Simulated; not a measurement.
# Timings for Zn6O7: PBE, PBE0 and more

Zn6O7 has 13 atoms, and is taken here as neutral and with spin multiplicity 1. A run at the PBE0-D4/def2-SVP level (284 basis functions) finished in 14 s, on 6 threads of an Arm Neoverse V1, building on an earlier run. Every run below took under a minute.

Neighbour distances: Zn–Zn 2.97 to 3.04 Å, Zn–O 1.76 to 1.96 Å, O–O 1.63 Å. Single points, computed with an electronic-structure code. Settings: def2-SVP (284 functions); no search from other starts; started from an earlier run. Hardware for each run: 6 threads of an Arm Neoverse V1.

| Method | Energy (hartree) | HOMO–LUMO gap (eV) | Dipole (D) | Wall time | Notes |
| --- | --- | --- | --- | --- | --- |
| PBE-D4 | −11198.94895 | 2.64 | 0.23 | 7.0 s | also forces |
| r²SCAN-D4 | −11200.79045 | 3.21 | – | 14 s |  |
| PBE0-D4 | −11199.05508 | 5.05 | – | 14 s |  |

No ratio to PBE-D4 is drawn for r²SCAN-D4 or PBE0-D4, since the runs differ in settings.

The PBE0-D4 run was launched with `dft run in.yaml --threads 6 --pin off --events-out ev --progress --plain --max-ram 7833MiB`.

Times are wall-clock times, each measured once on a shared host, where other jobs can slow it. The times of the program are those of a development build of December 2026. Results belong to these settings; their convergence is not shown here.
